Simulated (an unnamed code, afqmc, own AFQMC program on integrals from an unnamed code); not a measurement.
# What PBE and CCSDT(Q) cost for CHAlGa

CHAlGa has 4 atoms, and is taken here as neutral and with spin multiplicity 2. A run at the CCSDT(Q)/cc-pVDZ level (64 basis functions) took 2.4 min in the unnamed code, on 1 thread of an Arm Neoverse V1.

Neighbour distances: Ga–C 1.91 Å, Al–C 1.86 Å, C–H 1.10 Å. Single points, run with the unnamed code.

| Method | Basis | Energy (hartree) | Correlation energy (hartree) | Dipole (D) | Wall time | Hardware | Notes |
| --- | --- | --- | --- | --- | --- | --- | --- |
| PBE | cc-pVTZ (121 functions) | −2205.48229 | – | – | 4.4 s | 1 × NVIDIA H100 + 2 threads, AMD EPYC 7R13 (Zen 3) | unrestricted |
| r²SCAN | cc-pVTZ (121 functions) | −2205.89274 | – | 0.39 | 3.1 s | 1 × NVIDIA H100 + 2 threads, AMD EPYC 7R13 (Zen 3) | unrestricted; also forces |
| HF | cc-pVTZ (121 functions) | −2203.59374 | – | – | 30 s | 1 thread, AMD EPYC 7R13 (Zen 3) | unrestricted |
| B3LYP | cc-pVTZ (121 functions) | −2206.03172 | – | – | 2.4 s | 1 × NVIDIA H100 + 2 threads, AMD EPYC 7R13 (Zen 3) | unrestricted |
| CAM-B3LYP | cc-pVTZ (121 functions) | −2206.04688 | – | – | 4.4 s | 1 × NVIDIA H100 + 2 threads, AMD EPYC 7R13 (Zen 3) | unrestricted |
| PBE0 | cc-pVTZ (121 functions) | −2205.53865 | – | 0.35 | 2.5 s | 1 × NVIDIA H100 + 2 threads, AMD EPYC 7R13 (Zen 3) | unrestricted; also forces |
| B2PLYP | cc-pVTZ (121 functions) | −2205.39245 | – | – | 4.3 s | 1 × NVIDIA H100 + 2 threads, AMD EPYC 7R13 (Zen 3) | 20 frozen orbitals; unrestricted |
| MP2 | def2-TZVPP (135 functions) | −2203.78821 | −0.23462 | – | 78 s | 1 thread, Intel Xeon Platinum 8259CL (Cascade Lake) | 20 frozen orbitals; unrestricted |
| RPA@PBE | cc-pVTZ (121 functions) | −2204.03587 | −0.49609 | – | 4.1 s | 1 × NVIDIA H100 + 2 threads, AMD EPYC 7R13 (Zen 3) | 20 frozen orbitals; unrestricted |
| SC-NEVPT2(9,9) | cc-pVDZ (64 functions) | −2203.71527 | – | – | 27 s | 1 thread, AMD EPYC 7B13 (Zen 3) | frozen core; restricted open-shell |
| CCSD | cc-pVDZ (64 functions) | −2203.73725 | −0.24062 | – | 6.0 s | 1 thread, AMD EPYC 7B13 (Zen 3) | 20 frozen orbitals; restricted open-shell; no search from other starts; also forces |

No ratio to PBE/cc-pVTZ is drawn for the higher levels, because of different hardware or settings or searches for a lower state. ⟨S²⟩ of the unrestricted determinant reaches 1.09, against 0.75 for a pure spin state.

The geometry is the same as above. Single point, computed with afqmc (an in-house AFQMC program). Settings: cc-pVDZ (64 functions); unrestricted; 11 correlated electrons; integrals made beforehand. AFQMC/CISD (phaseless, with the CISD trial state; statistical error 0.79 millihartree) result: energy −2203.76181 hartree.

Another geometry was used too. Neighbour distances: Al–C 2.44 Å. No bond of normal length joins CAl, Ga and H, which come within 1.44 Å. The geometry need not be a minimum. Single points, computed with the unnamed code. Settings: cc-pVDZ (64 functions); unrestricted. Hardware for each run: 1 thread of an Arm Neoverse V1.

| Method | Energy (hartree) | Correlation energy (hartree) | Wall time | Notes |
| --- | --- | --- | --- | --- |
| PBE | −2205.30558 | – | 16 s |  |
| CCSDT(Q) | −2203.68463 | −0.26650 | 2.4 min | 20 frozen orbitals |

No cost ratio is given, because of searches for a lower state.

The CCSDT(Q)/cc-pVDZ run was launched with `dft run in.yaml --threads 1 --pin off --events-out ev --progress --plain --max-ram 1382MiB`.

Each time is the wall time of a single run on a host shared with other jobs, which makes it rough. Other jobs may have used the GPU too. The times of the unnamed code are those of a development build of December 2026. Unless noted, its times include a search for a lower state from other starts. Results belong to these settings; their convergence is not shown here.
